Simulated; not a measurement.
# Timings for AlNH2Cl: PBE, CCSD(T) and more

AlNH2Cl has 5 atoms, and is taken here with a charge of +1 and with spin multiplicity 1. A run at the CCSD(T)/def2-TZVPP level (143 basis functions) needed 24 s, on 1 thread of an AMD EPYC 7R13 (Zen 3).

Neighbour distances: Al–Cl 2.01 Å, Al–N 1.71 Å, N–H 1.02 Å. Single points, run with an electronic-structure code. Settings: def2-TZVPP (143 functions). Hardware for each run: 1 thread of an AMD EPYC 7R13 (Zen 3).

| Method | Energy (hartree) | Correlation energy (hartree) | Wall time | Notes |
| --- | --- | --- | --- | --- |
| PBE | −758.04071 | – | 4.8 s |  |
| SVWN5 | −755.44810 | – | 1.7 s |  |
| r²SCAN | −758.34488 | – | 5.4 s |  |
| HF | −756.90689 | – | 2.8 s |  |
| B3LYP | −758.46937 | – | 5.7 s |  |
| PBE0-D4 | −758.10412 | – | 6.0 s |  |
| ωB97M-V | −758.37599 | – | 12 s |  |
| B2PLYP | −758.14760 | – | 6.9 s | 11 frozen orbitals |
| MP2 | −757.35852 | −0.45163 | 5.4 s | 11 frozen orbitals |
| CCSD(T) | −757.40331 | −0.49642 | 24 s | 11 frozen orbitals |

At the same numerical settings on the same kind of machine, ωB97M-V took about 2.4 times as long as PBE, B2PLYP about 1.4 times and MP2 about 1.1 times. No ratio to PBE is drawn for CCSD(T), since the runs differ in settings. MP2 gives 91 % of the correlation energy of CCSD(T).

The CCSD(T) run was launched with `dft run run.yaml --threads 1 --pin off --max-ram 3480MiB --events-out events.jsonl --progress --plain --runs-dir runs`.

Each time is the wall time of a single run on a host shared with other jobs, which makes it rough. The program was a development build of December 2026, and later builds may differ in speed. Unless noted, its times include a search for a lower state from other starts. Results belong to these settings; their convergence is not shown here.
